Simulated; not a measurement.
# The cost of calculations on C4H7FO2Si

C4H7FO2Si (SMILES C=CCC(=O)O[SiH2]F) has 15 atoms, and is taken here as neutral and with spin multiplicity 1. A run at the CCSD(T)/def2-SVP level (151 basis functions) needed 47 s, on 4 threads of an Arm Neoverse V1. Every run below took under a minute.

Neighbour distances include: Si–F 1.62 Å, Si–O 1.71 Å, C–O 1.21 to 1.35 Å, C–C 1.33 to 1.51 Å. Single points, run with an electronic-structure code. Each one ran with 4 threads of an Arm Neoverse V1.
- PBE0 (def2-SVPD, 229 functions; also forces): 7.2 s; energy −695.57731 hartree, HOMO–LUMO gap 7.42 eV, dipole 1.33 D
- MP2 (def2-TZVPP, 357 functions; 12 frozen orbitals): 11 s; energy −695.40907 hartree, correlation energy −1.47102 hartree
- CCSD(T) (def2-SVP, 151 functions; 12 frozen orbitals): 47 s; energy −694.60377 hartree, correlation energy −1.26216 hartree

No ratio to PBE0/def2-SVPD is drawn for MP2/def2-TZVPP or CCSD(T)/def2-SVP, since the runs differ in settings.

Another geometry was used too. Neighbour distances include: Si–F 1.60 Å, Si–O 1.65 Å, C–O 1.20 to 1.33 Å, C–C 1.32 to 1.51 Å. Single point, run with an electronic-structure code. Settings: def2-SVP (151 functions); no search from other starts. r²SCAN-D4 took 2.1 s on 4 threads of an Arm Neoverse V1. Result: energy −695.86817 hartree.

The CCSD(T)/def2-SVP run was launched with `dft run input.yaml --threads 4 --pin off --max-ram 7830MiB --events-out events.jsonl --progress --plain --runs-dir runs`.

Each time is the wall time of a single run on a shared host, where other jobs can slow it. The program was a development build of December 2026, and later builds may differ in speed. Unless noted, its times include a search for a lower state from other starts. The results hold for the settings shown, and need not be converged.
